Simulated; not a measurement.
# The cost of calculations on SiPNH5F

SiPNH5F (SMILES F[SiH2]NP) has 9 atoms, and is taken here as neutral and with spin multiplicity 1. A run at the CCSD(T)/def2-TZVPP level (216 basis functions) finished in 1.9 min, on 2 threads of an Arm Neoverse V1. Every run below took under five minutes.

Neighbour distances include: Si–F 1.60 Å, P–N 1.72 Å, Si–N 1.71 Å, P–H 1.42 Å. Single points, run with an electronic-structure code. Hardware for each run: 2 threads of an Arm Neoverse V1.

| Method | Basis | Energy (hartree) | Correlation energy (hartree) | HOMO–LUMO gap (eV) | Dipole (D) | Wall time | Notes |
| --- | --- | --- | --- | --- | --- | --- | --- |
| LDA | def2-TZVPP (216 functions) | −785.09012 | – | 5.24 | – | 1.7 s |  |
| revPBE-D4 | def2-TZVPP (216 functions) | −788.46308 | – | 5.43 | – | 2.8 s |  |
| B97M-V | def2-TZVPP (216 functions) | −788.41996 | – | 5.91 | – | 14 s |  |
| r²SCAN-D4 | def2-TZVPP (216 functions) | −788.50378 | – | 5.96 | 1.24 | 7.0 s | also forces |
| HSE06-D4 | def2-TZVPP (216 functions) | −788.19788 | – | 6.67 | – | 4.3 s |  |
| PBE0-D4 | def2-TZVPP (216 functions) | −788.21898 | – | 7.45 | – | 4.0 s |  |
| ωB97X-V | def2-TZVPP (216 functions) | −788.47871 | – | 11.86 | – | 10 s |  |
| B2PLYP | def2-TZVPP (216 functions) | −788.28904 | – | – | – | 7.0 s | 12 frozen orbitals |
| MP2 | def2-QZVPP (404 functions) | −787.49120 | −0.79907 | – | – | 29 s | 12 frozen orbitals |
| RPA@PBE | def2-TZVPP (216 functions) | −787.83132 | −1.22428 | – | – | 6.5 s | 12 frozen orbitals |
| CCSD(T) | def2-TZVPP (216 functions) | −787.46939 | −0.80481 | – | – | 1.9 min | 12 frozen orbitals |

On like hardware and at like settings, B2PLYP/def2-TZVPP took about 4.1 times as long as LDA/def2-TZVPP, RPA@PBE/def2-TZVPP about 3.8 times and CCSD(T)/def2-TZVPP about 66 times. No ratio to LDA/def2-TZVPP is drawn for r²SCAN-D4/def2-TZVPP or MP2/def2-QZVPP, since the runs differ in settings.

The CCSD(T)/def2-TZVPP run was launched with `dft run in.yaml --threads 2 --pin off --events-out ev --progress --plain --max-ram 4352MiB`.

Times are wall-clock times, each measured once on a host shared with other jobs, which makes it rough. The times of the program are those of a development build of December 2026. Unless noted, its times include a search for a lower state from other starts. The results hold for the settings shown, and need not be converged.
